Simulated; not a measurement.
# The cost of calculations on CH3GaSi

CH3GaSi (SMILES [SiH2-][CH][Ga]) has 6 atoms, and is taken here with a charge of −1 and with spin multiplicity 2. A run at the CCSD(T)/def2-SVPD level (106 basis functions) finished in 21 s, on 2 threads of an Intel Xeon Platinum 8375C (Ice Lake). Every run below took under a minute.

Neighbour distances: Ga–C 1.91 Å, Si–C 1.81 Å, Si–H 1.52 to 1.53 Å, C–H 1.10 Å. Single points, computed with an electronic-structure code. Settings: unrestricted. Each one ran with 2 threads of an Intel Xeon Platinum 8375C (Ice Lake).

| Method | Basis | Energy (hartree) | Correlation energy (hartree) | Wall time | Notes |
| --- | --- | --- | --- | --- | --- |
| PBE0 | def2-TZVPD (161 functions) | −2253.81218 | – | 6.3 s | also forces |
| MP2 | def2-TZVPPD (190 functions) | −2252.26285 | −0.50585 | 12 s | 15 frozen orbitals |
| CCSD(T) | def2-SVPD (106 functions) | −2251.86284 | −0.49800 | 21 s | 15 frozen orbitals |

No ratio to PBE0/def2-TZVPD is drawn for MP2/def2-TZVPPD or CCSD(T)/def2-SVPD, since the runs differ in settings. The highest filled level lies above zero in at least one run, where the extra charge is then held only by the finite basis.

The CCSD(T)/def2-SVPD run was launched with `dft run input.yaml --threads 2 --pin off --max-ram 4350MiB --events-out events.jsonl --progress --plain --runs-dir runs`.

Times are wall-clock times, each measured once on a shared host, where other jobs can slow it. The times of the program are those of a development build of December 2026. Unless noted, its times include a search for a lower state from other starts. The results hold for the settings shown, and need not be converged.
